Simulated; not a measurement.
# Timings for CH6N2Si: RPBE and HSE06

CH6N2Si has 10 atoms, and is taken here with a charge of +1 and with spin multiplicity 2. A run at the HSE06/pcseg-2 level (208 basis functions) finished in 8.0 s, on 2 threads of an Arm Neoverse V2. Every run below took under ten seconds.

Neighbour distances include: Si–N 1.71 Å, Si–C 1.89 Å, C–N 1.27 Å, Si–H 1.49 Å. Single points, computed with an electronic-structure code. Settings: unrestricted. Each run used 2 threads of an Arm Neoverse V2.
- RPBE-D3(BJ) (cc-pVDZ, 90 functions; also forces): 4.7 s; energy −440.40645 hartree
- HSE06 (pcseg-2, 208 functions): 8.0 s; energy −440.13113 hartree

No ratio is drawn from the two times, since the runs differ in settings.

The HSE06/pcseg-2 run was launched with `dft run in.yaml --threads 2 --pin off --events-out ev --progress --plain --max-ram 4352MiB`.

Each time is the wall time of a single run on a shared host, where other jobs can slow it. The times of the program are those of a development build of December 2026. Unless noted, its times include a search for a lower state from other starts. The results hold for the settings shown, and need not be converged.
